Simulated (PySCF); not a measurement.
# ZrAlH5O4: results and run times by method

ZrAlH5O4 has 11 atoms, and is taken here as neutral and with spin multiplicity 1. A run at the CCSD(T)/def2-SVP level (130 basis functions) needed 6.2 min in PySCF, on 2 threads of an Arm Neoverse V2. Every run below took under ten minutes.

Neighbour distances include: Zr–Al 2.90 Å, Zr–O 1.87 to 2.09 Å, Al–O 1.80 to 1.94 Å, Al–H 1.59 Å. Single points, run with PySCF 2.14.0. Settings: density fitting; core potential. Each run used 2 threads of an Arm Neoverse V2.

| Method | Basis | Energy (hartree) | Correlation energy (hartree) | HOMO–LUMO gap (eV) | Dipole (D) | Wall time | Notes |
| --- | --- | --- | --- | --- | --- | --- | --- |
| PBE-D4 | def2-TZVPP (292 functions) | −593.42789 | – | 4.02 | 3.53 | 59 s |  |
| SVWN5 | def2-TZVPP (292 functions) | −590.55904 | – | 3.79 | 3.49 | 41 s |  |
| r²SCAN-D4 | def2-TZVPP (292 functions) | −593.72328 | – | 4.58 | 3.68 | 2.1 min |  |
| B3LYP-D4 | def2-TZVPP (292 functions) | −593.92395 | – | 5.61 | 3.65 | 48 s |  |
| PBE0-D4 | def2-TZVPP (292 functions) | −593.41715 | – | 6.09 | 3.68 | 44 s |  |
| ωB97M-V | def2-TZVPP (292 functions) | −593.67603 | – | 9.69 | 3.81 | 2.6 min |  |
| PBE-QIDH | def2-TZVPP (292 functions) | −593.23152 | – | – | – | 42 s | 9 frozen orbitals |
| MP2 | def2-TZVPP (292 functions) | −592.69747 | −1.40602 | – | – | 15 s | 9 frozen orbitals |
| CCSD(T) | def2-SVP (130 functions) | −591.94003 | −1.12620 | – | – | 6.2 min | 9 frozen orbitals |

With matching settings and hardware, ωB97M-V/def2-TZVPP took about 2.6 times as long as PBE-D4/def2-TZVPP, PBE-QIDH/def2-TZVPP about 0.71 times and MP2/def2-TZVPP about 0.26 times. A ratio under one can come from fewer iterations or a quieter host. No ratio to PBE-D4/def2-TZVPP is drawn for CCSD(T)/def2-SVP, since the runs differ in settings.

The CCSD(T)/def2-SVP run was launched with `python input.py`.

Each time is the wall time of a single run on a host shared with other jobs, which makes it rough. The results hold for the settings shown, and need not be converged.
